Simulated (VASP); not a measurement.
# BN (Fmm2) in VASP: elastic constants with PBEsol

Aim: the elastic constants of BN with PBEsol.

Program: VASP 6.6.1. These are calculated values, not measurements. Logs are shortened: lines on timing, memory, paths and dates and some standing lists are left out, and cuts for length are marked.

## Step 1: The crystal as given

The structure is orthorhombic, space group Fmm2 (No. 42). The conventional cell has a = 2.505 Å, b = 7.139 Å, c = 4.336 Å, α = 90.00°, β = 90.00°, γ = 90.00°. Around B (site symmetry mm2) lie 3 N at 1.45 Å. Around N (site symmetry mm2) lie 3 B at 1.45 Å.

Measurements of this composition are mostly on another form, of space group No. 194.

## Step 2: Elastic constants, PBEsol

The input, INCAR:

```
ALGO = Normal
EDIFF = 1E-8
ENCUT = 600
GGA = PS
IBRION = 6
ISIF = 3
ISMEAR = 0
LASPH = T
LCHARG = F
LREAL = F
LWAVE = F
NBANDS = 11
NELM = 60
NFREE = 2
NSW = 1
POTIM = 0.015
PREC = Accurate
SIGMA = 0.01
```

The input, KPOINTS:

```
k-points
0
Gamma
  2 2 2
```

The input, POSCAR:

```
BN
1.0
    0.0000000000      3.5696232217      2.1677973122
    1.2524391564      0.0000000000      2.1677973122
    1.2524391564      3.5696232217      0.0000000000
B N
1 1
Direct
    0.0000655587      0.0000655587      0.9999344413
    0.6666344313      0.6666344313      0.3333655687
```

Potentials or basis: VASP PAW PBE potentials, release 64 (B, N).

On the command line:

```
$ cat potpaw_PBE.64/B/POTCAR potpaw_PBE.64/N/POTCAR > POTCAR
$ mpirun -np 1 vasp_std > vasp.out
```

OUTCAR:

```text
EDIFF = 1E-8
   ENCUT = 600
   GGA = PS
   IBRION = 6
   ISIF = 3
   ISMEAR = 0
   LASPH = T
   LREAL = F
   NELM = 60
   NFREE = 2
   NSW = 1
   POTIM = 0.015
   PREC = Accurate

 ion  position               nearest neighbor table
   1  0.000  0.000  1.000-   2 1.45   2 1.45   2 1.45
   2  0.667  0.667  0.333-   1 1.45   1 1.45   1 1.45

  LATTYP: Found a face centered orthorhombic cell.
 ALAT       =     2.5048783128
 B/A-ratio  =     1.7308603784
 C/A-ratio  =     2.8501370334

  Lattice vectors:

 A1 = (   0.0000000000,   3.5696232217,   2.1677973122)
 A2 = (  -1.2524391564,   3.5696232217,   0.0000000000)
 A3 = (  -1.2524391564,   0.0000000000,   2.1677973122)

Analysis of symmetry for initial positions (statically):
=====================================================================
 Subroutine PRICEL returns:
 Original cell was already a primitive cell.

 Routine SETGRP: Setting up the symmetry group for a
 face centered orthorhombic supercell.

 Subroutine GETGRP returns: Found  4 space group operations
 (whereof  4 operations were pure point group operations)
 out of a pool of  8 trial point group operations.

The static configuration has the point symmetry C_2v.

Analysis of symmetry for dynamics (positions and initial velocities):
=====================================================================
 Subroutine PRICEL returns:
 Original cell was already a primitive cell.

 Routine SETGRP: Setting up the symmetry group for a
 face centered orthorhombic supercell.

 Subroutine GETGRP returns: Found  4 space group operations
 (whereof  4 operations were pure point group operations)
 out of a pool of  8 trial point group operations.

The dynamic configuration has the point symmetry C_2v.

 Subroutine INISYM returns: Found  4 space group operations
 (whereof  4 operations are pure point group operations),
 and found     1 'primitive' translations

----------------------------------------------------------------------------------------

                                     Primitive cell

  volume of cell :      19.3833

  direct lattice vectors                    reciprocal lattice vectors
     0.000000000  3.569623222  2.167797312    -0.399220990  0.140070806  0.230648870
     1.252439156  0.000000000  2.167797312     0.399220990 -0.140070806  0.230648870
     1.252439156  3.569623222  0.000000000     0.399220990  0.140070806 -0.230648870

  length of vectors
     4.176308793  2.503587232  3.782963625     0.481867337  0.481867337  0.481867337

  position of ions in fractional coordinates (direct lattice)
     0.000065559  0.000065559  0.999934441
     0.666634431  0.666634431  0.333365569

  ion indices of the primitive-cell ions
   primitive index   ion index
                 1           1
                 2           2

----------------------------------------------------------------------------------------

 KPOINTS: k-points

Automatic generation of k-mesh.
 Grid dimensions read from file:
 generate k-points for:    2    2    2

 Generating k-lattice:

  Cartesian coordinates                     Fractional coordinates (reciprocal lattice)
    -0.199610495  0.070035403  0.115324435     0.500000000  0.000000000  0.000000000
     0.199610495 -0.070035403  0.115324435    -0.000000000  0.500000000 -0.000000000
     0.199610495  0.070035403 -0.115324435     0.000000000  0.000000000  0.500000000

  Length of vectors
     0.240933669  0.240933669  0.240933669

  Shift w.r.t. Gamma in fractional coordinates (k-lattice)
     0.000000000  0.000000000  0.000000000

 Subroutine IBZKPT returns following result:
 ===========================================

 Found      5 irreducible k-points:

 Following reciprocal coordinates:
            Coordinates               Weight
  0.000000  0.000000  0.000000      1.000000
  0.500000  0.000000  0.000000      4.000000
  0.500000  0.500000  0.000000      1.000000
  0.500000  0.000000  0.500000      1.000000
  0.000000  0.500000  0.500000      1.000000
   k-points           NKPTS =      5   k-points in BZ     NKDIM =      5   number of bands    NBANDS=     11
   number of dos      NEDOS =    301   number of ions     NIONS =      2
   total plane-waves  NPLWV =  21600
   dimension x,y,z NGX =    36 NGY =   20 NGZ =   30
   dimension x,y,z NGXF=    72 NGYF=   40 NGZF=   60
   ions per type =               1   1
   NGX,Y,Z   is equivalent  to a cutoff of  14.33, 13.28, 13.18 a.u.
   NGXF,Y,Z  is equivalent  to a cutoff of  28.66, 26.56, 26.37 a.u.
 SYSTEM =  unknown system
   PREC   = accura    normal or accurate (medium, high low for compatibility)
   ISTART =      0    job   : 0-new  1-cont  2-samecut
   ICHARG =      2    charge: 1-file 2-atom 10-const
   ISPIN  =      1    spin polarized calculation?
   LNONCOLLINEAR =      F non collinear calculations
   LSORBIT =      F    spin-orbit coupling
   LASPH  =      T    aspherical Exc in radial PAW
   ENCUT  =  600.0 eV  44.10 Ry    6.64 a.u.   8.34  5.00  7.56*2*pi/ulx,y,z
   NELM   =     60;   NELMIN=  2; NELMDL= -5     # of ELM steps
   EDIFF  = 0.1E-07   stopping-criterion for ELM
   LREAL  =      F    real-space projection
   EDIFFG = 0.1E-06   stopping-criterion for IOM
   NSW    =     61    number of steps for IOM
   IBRION =      6    ionic relax: 0-MD 1-quasi-New 2-CG
   NFREE  =      2    steps in history (QN), initial steepest desc. (CG)
   ISIF   =      3    stress and relaxation
   ISYM   =      2    0-nonsym 1-usesym 2-fastsym
   POTIM  = 0.0150    time-step for ionic-motion
   TEBEG  =    0.0;   TEEND  =   0.0 temperature during run
   PSTRESS=    0.0 pullay stress
   NELECT =       8.0000    total number of electrons
   NUPDOWN=      -1.0000    fix difference up-down
   EMIN   =  10.00;   EMAX   =-10.00  energy-range for DOS
   EFERMI =   0.00;   METHOD = LEGACY
   ISMEAR =     0;   SIGMA  =   0.01  broadening in eV -4-tet -1-fermi 0-gaus
   EFERMI_NEDOS =   21; number of points for ismear=-14 and -15
   IALGO  =     38    algorithm
   IMIX   =      4    mixing-type and parameters
     AMIX     =   0.40;   BMIX     =  1.00
     AMIX_MAG =   1.60;   BMIX_MAG =  1.00
  volume/ion in A,a.u.               =       9.69        65.40
  Fermi-wavevector in a.u.,A,eV,Ry     =   1.218884  2.303356 20.213869  1.485677
  Thomas-Fermi vector in A             =   2.354155
   LORBIT       =      0    0 simple, 1 ext, 2 COOP (PROOUT), +10 PAW based schemes
   GGA     = PS    functional components
   LHFCALC =     F    Hartree Fock is set to
   AEXX    =    0.0000 exact exchange contribution
   IVDW    =     0    specifies the selected vdW correction
   LEPSILON=     F    determine dielectric tensor
   LRPA    =     F    only Hartree local field effects (RPA)
 finite differences with symmetry
 non-spin polarized calculation
 Gauss-broadening in eV      SIGMA  =   0.01
  energy-cutoff  :      600.00
  volume of cell :       19.38
 maximum number of plane-waves:       664
 NGX is ok and might be reduce to    36
   NGX = 17   NGY =  9   NGZ = 15

--------------------------------------- Ionic step        1  -------------------------------------------

 number of electron       8.0000000 magnetization

 Free energy of the ion-electron system (eV)
  ---------------------------------------------------
  ext. energy  EPLUGINS =         0.00000000
  ---------------------------------------------------
  free energy    TOTEN  =       -16.68542905 eV

  energy without entropy =      -16.68542905  energy(sigma->0) =      -16.68542905

------------------------ aborting loop because EDIFF is reached ----------------------------------------

  FORCE on cell =-STRESS in cart. coord.  units (eV):
  Direction    XX          YY          ZZ          XY          YZ          ZX
  --------------------------------------------------------------------------------------
  -------------------------------------------------------------------------------------
  Total        1.6253827      0.2433192      1.6140891      0.0000000      0.0000000      0.0000000
  in kB      134.3502655     20.1121880    133.4167603      0.0000000      0.0000000      0.0000000
  external PRESSURE =      95.9597379 kB  Pullay stress =       0.0000000 kB
[... 89 lines left out ...]
  FREE ENERGIE OF THE ION-ELECTRON SYSTEM (eV)
  ---------------------------------------------------
  free  energy   TOTEN  =       -16.6478926028 eV

  energy  without entropy=      -16.6478926028  energy(sigma->0) =      -16.64789260

[... ionic steps 4 to 22 ...]

--------------------------------------- Ionic step       23  -------------------------------------------

 number of electron       8.0000000 magnetization

------------------------ aborting loop because EDIFF is reached ----------------------------------------
[... 67 lines left out ...]
--------------------------------------- Ionic step       25  -------------------------------------------

 number of electron       8.0000000 magnetization

 Free energy of the ion-electron system (eV)
  ---------------------------------------------------
  ext. energy  EPLUGINS =         0.00000000
  ---------------------------------------------------
  free energy    TOTEN  =       -16.68019221 eV

  energy without entropy =      -16.68019221  energy(sigma->0) =      -16.68019221

 E-fermi :   1.6406     XC(G=0):  -9.6878

 val. band max:        1.5088306091   @ k =   0.5000   0.5000   0.0000
 cond. band min:       5.7827331754   @ k =   0.0000   0.5000   0.5000
 fundamental gap:      4.2739025663
 Fermi energy:         1.6406158343

 k-point     1 :       0.0000    0.0000    0.0000
  band No.  band energies     occupation
      1     -15.7039      2.00000
      2      -2.5723      2.00000
      3       0.6349      2.00000
      4       0.9866      2.00000
      5       6.4463      0.00000
      6      13.1565      0.00000
      7      13.6927      0.00000
      8      14.9636      0.00000
      9      16.3013      0.00000
     10      27.1502      0.00000
     11      27.8479      0.00000
[... 83 lines left out ...]
  FREE ENERGIE OF THE ION-ELECTRON SYSTEM (eV)
  ---------------------------------------------------
  free  energy   TOTEN  =       -16.6801922145 eV

  energy  without entropy=      -16.6801922145  energy(sigma->0) =      -16.68019221

 INTERNAL STRAIN TENSORS FROM STRAINED CELLS
 ============================================

 INTERNAL STRAIN TENSOR FOR ION    1 for displacements in x,y,z  (eV/Angst):
          X           Y           Z          XY          YZ          ZX
  --------------------------------------------------------------------------------
  x     0.00000     0.00000     0.00000     0.00000     0.00000    14.77071
  y     0.00000     0.00000     0.00000     0.00000     0.02809     0.00000
  z    14.72630    -0.08675   -14.80154     0.00082     0.00004    -0.00054

 INTERNAL STRAIN TENSORS FROM DISPLACED ATOMS
 ============================================

 INTERNAL STRAIN TENSOR FOR ION    1 for displacements in x,y,z  (eV/Angst):
          X           Y           Z          XY          YZ          ZX
  --------------------------------------------------------------------------------
  x     0.00000     0.00000     0.00000     0.00000     0.00000    14.77879
  y     0.00000     0.00000     0.00000     0.00000     0.03042     0.00000
  z    14.68172    -0.08712   -14.73047     0.00000     0.00000     0.00000

 INTERNAL STRAIN TENSOR FOR ION    2 for displacements in x,y,z  (eV/Angst):
          X           Y           Z          XY          YZ          ZX
  --------------------------------------------------------------------------------
  x     0.00000     0.00000     0.00000     0.00000     0.00000   -14.77356
  y     0.00000     0.00000     0.00000     0.00000    -0.03111     0.00000
  z   -14.68074     0.08709    14.73107     0.00000     0.00000     0.00000

 Eigenvectors and eigenvalues of the dynamical matrix
 ----------------------------------------------------

   1 f  =   43.656725 THz   274.303294 2PiTHz 1456.231601 cm-1   180.549626 meV
             X         Y         Z           dx          dy          dz
      1.252439  3.569623  0.000284     0.751193    0.000000    0.000000
      1.252439  3.569623  2.890257    -0.660083    0.000000    0.000000
[... 21 lines left out ...]
   6 f/i=    0.000611 THz     0.003842 2PiTHz    0.020397 cm-1     0.002529 meV
             X         Y         Z           dx          dy          dz
      1.252439  3.569623  0.000284     0.000000    0.000000   -0.660099
      1.252439  3.569623  2.890257     0.000000    0.000000   -0.751179

--------------------------------------------------------------------------------------------------------

 ELASTIC MODULI CONTR FROM IONIC RELAXATION (kBar)
 Direction    XX          YY          ZZ          XY          YZ          ZX
 --------------------------------------------------------------------------------
 XX        -374.5911      2.2224    375.8552      0.0000      0.0000      0.0000
 YY           2.2224     -0.0132     -2.2299      0.0000      0.0000      0.0000
 ZZ         375.8552     -2.2299   -377.1235      0.0000      0.0000      0.0000
 XY           0.0000      0.0000      0.0000      0.0000      0.0000      0.0000
 YZ           0.0000      0.0000      0.0000      0.0000     -0.0049      0.0000
 ZX           0.0000      0.0000      0.0000      0.0000      0.0000   -379.3533
 --------------------------------------------------------------------------------

 TOTAL ELASTIC MODULI (kBar)
 Direction    XX          YY          ZZ          XY          YZ          ZX
 --------------------------------------------------------------------------------
 XX        8857.1577     -8.5917   1781.2538      0.0000      0.0000      0.0000
 YY          -8.5917    237.0633    -65.5383      0.0000      0.0000      0.0000
 ZZ        1781.2538    -65.5383   8891.3614      0.0000      0.0000      0.0000
 XY           0.0000      0.0000      0.0000    -26.7112      0.0000      0.0000
 YZ           0.0000      0.0000      0.0000      0.0000    -33.4104      0.0000
 ZX           0.0000      0.0000      0.0000      0.0000      0.0000   3549.8116
 --------------------------------------------------------------------------------
```

Wall time 49 s (1 thread of Intel Xeon Platinum 8488C (Sapphire Rapids), shared host); peak memory 0.15 GiB.

Results:

- Voigt bulk modulus: 247 GPa
- Highest phonon frequency at Γ, LO-TO splitting left out: 1456 cm⁻¹

Phonon frequencies in cm⁻¹ (negative: imaginary):
```csv
q point,frequencies
"(0.000, 0.000, 0.000)",0 0 0 841 1456 1456
```

Elastic tensor in Voigt notation (GPa, in the Cartesian axes of the cell as first typed):
```
899   7 192   0   0   0
  7  26   1   0   0   0
192   1 902   0   0   0
  0   0   0  -3   0   0
  0   0   0   0 355   0
  0   0   0   0   0  -3
```

Clamped-ion elastic tensor (GPa):
```
937   7 154   0   0   0
  7  26   1   0   0   0
154   1 940   0   0   0
  0   0   0  -3   0   0
  0   0   0   0 393   0
  0   0   0   0   0  -3
```

Pressure term: the pressures along x, y and z are 13.4, 2.0 and 13.3 GPa, from the first "in kB" line of OUTCAR. With IBRION = 6, VASP's tables follow a convention in which the nine constants of the upper-left block (C11, C12, …, C33) lack the cell's pressure, while stability, moduli and sound speeds follow from the slopes of stress against strain, which include it. So each of those nine had the mean of the pressures along its two axes added, and the others, such as C44, are unchanged. For a stress that isn't hydrostatic this is approximate, and the constants may still be off by about 11 GPa. That makes C11 899 GPa in place of 886, and the Voigt bulk modulus 247 GPa in place of 238. The table in the OUTCAR excerpt is as VASP printed it.

Caveat: the k mesh is coarse (spacing up to 1.51 Å⁻¹), so the values aren't converged; the cell is under stress, which shifts elastic constants; the elastic tensor has a negative eigenvalue, so either the cell is unstable as it stands or the mesh is too thin; the PAW data sets were made with another functional, which shifts forces and pressure a little.
